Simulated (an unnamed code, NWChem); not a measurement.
GeSiNH5F2: results and run times by method

GeSiNH5F2 (SMILES F[SiH](F)[NH][GeH3]) has 10 atoms, and is taken here as neutral and with spin multiplicity 1. A run at the CCSD(T)/def2-TZVPP level (253 basis functions) finished in 65 s in the unnamed code, on 4 threads of an Intel Xeon 6975P-C (Granite Rapids).

Neighbour distances include: Ge–N 1.85 Å, Si–F 1.59 Å, Si–N 1.68 Å, Ge–H 1.53 to 1.54 Å. Single points, computed with the unnamed code. Each one ran with 4 threads of an Intel Xeon 6975P-C (Granite Rapids).

Method     Basis                       Energy (hartree)  Correlation energy (hartree)  HOMO–LUMO gap (eV)  Dipole (D)  Wall time  Notes
PBE-D4     def2-TZVPP (253 functions)  −2623.51678       –                             5.94                2.53        1.7 s      also forces
r²SCAN-D4  def2-TZVPP (253 functions)  −2624.10024       –                             6.66                2.58        3.0 s      also forces
PBE0-D4    def2-TZVPP (253 functions)  −2623.60782       –                             8.20                –           2.3 s
ωB97M-V    def2-TZVPP (253 functions)  −2624.03500       –                             12.17               2.62        7.0 s      also forces
ωB97X-V    def2-TZVPP (253 functions)  −2623.92529       –                             12.61               –           5.5 s
B2PLYP     def2-TZVPP (253 functions)  −2623.61151       –                             –                   –           3.4 s      17 frozen orbitals
MP2        def2-QZVPP (480 functions)  −2622.34615       −1.42451                      –                   –           15 s       17 frozen orbitals
CCSD(T)    def2-TZVPP (253 functions)  −2622.00427       −1.14741                      –                   –           65 s       17 frozen orbitals

At the same numerical settings on the same kind of machine, r²SCAN-D4/def2-TZVPP took about 1.7 times as long as PBE-D4/def2-TZVPP, and ωB97M-V/def2-TZVPP about 4.1 times. No ratio to PBE-D4/def2-TZVPP is drawn for the other higher levels, since the runs differ in settings.

The geometry is the same as above. Single points with forces, computed with NWChem 7.3.0. Each one ran with 1 thread of an Intel Xeon 6975P-C (Granite Rapids).

Method  Basis                     Energy (hartree)  HOMO–LUMO gap (eV)  Dipole (D)  Notes
SVWN5   6-311G** (154 functions)  −2618.11150       5.79                2.77
B3LYP   6-31G* (109 functions)    −2623.85465       7.64                2.62        Cartesian functions

The CCSD(T)/def2-TZVPP run was launched with:
    dft run in.yaml --threads 4 --pin off --events-out ev --progress --plain --max-ram 10444MiB

Each time is the wall time of a single run on a shared host, where other jobs can slow it. The times of the unnamed code are those of a development build of December 2026. Unless noted, its times include a search for a lower state from other starts. The results hold for the settings shown, and need not be converged.
